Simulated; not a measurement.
# CHOSb at 3 levels of theory: results, times and hardware

CHOSb (SMILES O[C]#[Sb]) has 4 atoms, and is taken here as neutral and with spin multiplicity 1. A run at the CCSD(T)/def2-TZVPP level (126 basis functions) took 7.2 s, on 2 threads of an Arm Neoverse V2. Every run below took under ten seconds.

Neighbour distances: C–Sb 1.87 Å, C–O 1.32 Å, O–H 0.97 Å. Single points, run with an electronic-structure code. Each one ran with 2 threads of an Arm Neoverse V2.
- r²SCAN-D4 (def2-SVP, 59 functions; no search from other starts; core potential): 0.77 s; energy −354.04126 hartree
- HF (STO-3G, 38 functions): 0.26 s; energy −6363.07624 hartree

No ratio is drawn from the two times, since the runs differ in settings.

Another geometry was used too. Neighbour distances: C–Sb 1.86 Å, C–O 1.29 Å, O–H 0.97 Å. Single point, computed with an electronic-structure code. Settings: def2-TZVPP (126 functions); core potential. CCSD(T) (6 frozen orbitals) took 7.2 s on 2 threads of an Arm Neoverse V2. Result: energy −353.28804 hartree, correlation energy −0.76722 hartree.

The CCSD(T)/def2-TZVPP run was launched with `dft run input.yaml --threads 2 --pin off --max-ram 4350MiB --events-out events.jsonl --progress --plain --runs-dir runs`.

Times are wall-clock times, each measured once on a shared host, where other jobs can slow it. The times of the program are those of a development build of December 2026. Unless noted, its times include a search for a lower state from other starts. The results hold for the settings shown, and need not be converged.
